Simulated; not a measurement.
# Timings for GeCl2F2: PBE, PBE0 and more

GeCl2F2 has 5 atoms, and is taken here with a charge of +1 and with spin multiplicity 2. A run at the PBE0-D4/def2-TZVP level (184 basis functions) needed 19 s, on 4 threads of an Arm Neoverse N1, building on an earlier run.

Neighbour distances: Ge–Cl 2.13 Å, Ge–F 1.73 Å. Single points, computed with an electronic-structure code. Settings: def2-TZVP (184 functions); unrestricted; no search from other starts; started from an earlier run. Each run used 4 threads of an Arm Neoverse N1.
- PBE-D4: 8.0 s; energy −3196.07117 hartree
- r²SCAN-D4: 26 s; energy −3196.78471 hartree
- PBE0-D4: 19 s; energy −3196.17193 hartree

No ratio to PBE-D4 is drawn for r²SCAN-D4 or PBE0-D4, because of a start from an earlier run.

The PBE0-D4 run was launched with `dft run in.yaml --threads 4 --pin off --events-out ev --progress --plain --max-ram 3916MiB`.

Times are wall-clock times, each measured once on a host shared with other jobs, which makes it rough. The times of the program are those of a development build of December 2026. The results hold for the settings shown, and need not be converged.
